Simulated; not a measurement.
CuAl2 at 3 levels of theory: results, times and hardware

CuAl2 has 3 atoms, and is taken here with a charge of +1 and with spin multiplicity 3, which need not be its ground state. A run at the PBE0-D4/def2-TZVP level (119 basis functions) needed 5.5 s, on 2 threads of an Arm Neoverse V2.

Neighbour distances: Cu–Al 2.44 Å, Al–Al 2.50 Å. Single points, computed with an electronic-structure code. Settings: def2-TZVP (119 functions); unrestricted; no search from other starts. Hardware for each run: 2 threads of an Arm Neoverse V2.

Method     Energy (hartree)  Wall time  Notes
PBE-D4     −2124.59572       2.5 s      started from an earlier run
r²SCAN-D4  −2125.02528       14 s       started from an earlier run
PBE0-D4    −2124.62526       5.5 s

No ratio to PBE-D4 is drawn for r²SCAN-D4 or PBE0-D4, because of different settings or a start from an earlier run.

The PBE0-D4 run was launched with:
    dft run in.yaml --threads 2 --pin off --events-out ev --progress --plain --max-ram 4352MiB

Each time is the wall time of a single run on a host shared with other jobs, which makes it rough. The times of the program are those of a development build of December 2026. The results hold for the settings shown, and need not be converged.
